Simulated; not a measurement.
# Timings for C4H7BF2O2: r²SCAN, CCSD(T) and more

C4H7BF2O2 (SMILES COC(=O)CCB(F)F) has 16 atoms, and is taken here as neutral and with spin multiplicity 1. A run at the CCSD(T)/def2-SVP level (161 basis functions) needed 30 s, on 4 threads of an AMD EPYC 9R45 (Zen 5). Every run below took under a minute.

Neighbour distances include: C–O 1.23 to 1.44 Å, B–F 1.35 Å, C–C 1.50 to 1.53 Å, B–C 1.61 Å. Single points, computed with an electronic-structure code. Each one ran with 4 threads of an AMD EPYC 9R45 (Zen 5).
- MP2 (def2-TZVPP, 377 functions; 9 frozen orbitals): 6.0 s; energy −530.93706 hartree, correlation energy −1.72077 hartree
- CCSD(T) (def2-SVP, 161 functions; 9 frozen orbitals): 30 s; energy −530.03701 hartree, correlation energy −1.44971 hartree

No ratio is drawn from the two times, since the runs differ in settings.

Another geometry was used too. Neighbour distances include: C–O 1.20 to 1.42 Å, B–F 1.32 Å, C–C 1.51 to 1.53 Å, B–C 1.57 Å. Single point, run with an electronic-structure code. Settings: def2-SVP (161 functions); no search from other starts. r²SCAN-D4 took 0.95 s on 4 threads of an AMD EPYC 9R45 (Zen 5). Result: energy −531.10161 hartree.

The CCSD(T)/def2-SVP run was launched with `dft run input.yaml --threads 4 --pin off --max-ram 7830MiB --events-out events.jsonl --progress --plain --runs-dir runs`.

Times are wall-clock times, each measured once on a host shared with other jobs, which makes it rough. The times of the program are those of a development build of December 2026. Unless noted, its times include a search for a lower state from other starts. Results belong to these settings; their convergence is not shown here.
